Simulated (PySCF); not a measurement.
# CH2F2O: results and run times by method

CH2F2O (SMILES F.F.[C-]#[O+]) has 6 atoms, and is taken here as neutral and with spin multiplicity 1. An NMR calculation at the PBE0/pcSseg-2 level (172 basis functions) needed 8.2 s in PySCF, on 1 thread of an Arm Neoverse V2. Every run below took under ten seconds.

Neighbour distances: C–O 1.12 Å, F–H 0.93 to 0.94 Å. No bond of normal length joins CO, HF and HF, which come within 1.72 Å. TDDFT calculation with polarisability, run with PySCF 2.14.0 (with in-house routines). Settings: def2-SVPD (105 functions); density fitting. CAM-B3LYP (6 singlets and 2 triplets) took 4.8 s on 1 thread of an Arm Neoverse V2. Result: lowest singlet excitation 8.82 eV, HOMO–LUMO gap 11.80 eV.

The geometry is the same as above. NMR calculation with field gradients, computed with PySCF 2.14.0 (with in-house routines). Settings: pcSseg-2 (172 functions); density fitting. PBE0 took 8.2 s on 1 thread of an Arm Neoverse V2. Result: mean C shielding −7.7 ppm, mean H shielding 25.81 ppm, HOMO–LUMO gap 8.85 eV.

Times are wall-clock times, each measured once on a host shared with other jobs, which makes it rough. The results hold for the settings shown, and need not be converged.
